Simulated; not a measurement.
# C2H9Si2: results and run times by method

C2H9Si2 (SMILES C[SiH2]C[SiH2]) has 13 atoms, and is taken here as neutral and with spin multiplicity 2. A run at the r²SCAN-D4/def2-SVP level (109 basis functions) needed 6.3 s, on 2 threads of an Arm Neoverse N1.

Neighbour distances: Si–C 1.90 Å, Si–H 1.46 to 1.47 Å, C–H 1.09 Å. Single points, computed with an electronic-structure code. Settings: unrestricted. Each one ran with 2 threads of an Arm Neoverse N1.
- r²SCAN-D4 (def2-SVP, 109 functions; no search from other starts): 6.3 s; energy −660.22730 hartree
- HF (STO-3G, 37 functions): 0.32 s; energy −651.24081 hartree

No ratio is drawn from the two times, since the runs differ in settings.

The r²SCAN-D4/def2-SVP run was launched with `dft run input.yaml --threads 2 --pin off --max-ram 4350MiB --events-out events.jsonl --progress --plain --runs-dir runs`.

Times are wall-clock times, each measured once on a host shared with other jobs, which makes it rough. The times of the program are those of a development build of December 2026. Unless noted, its times include a search for a lower state from other starts. The results hold for the settings shown, and need not be converged.
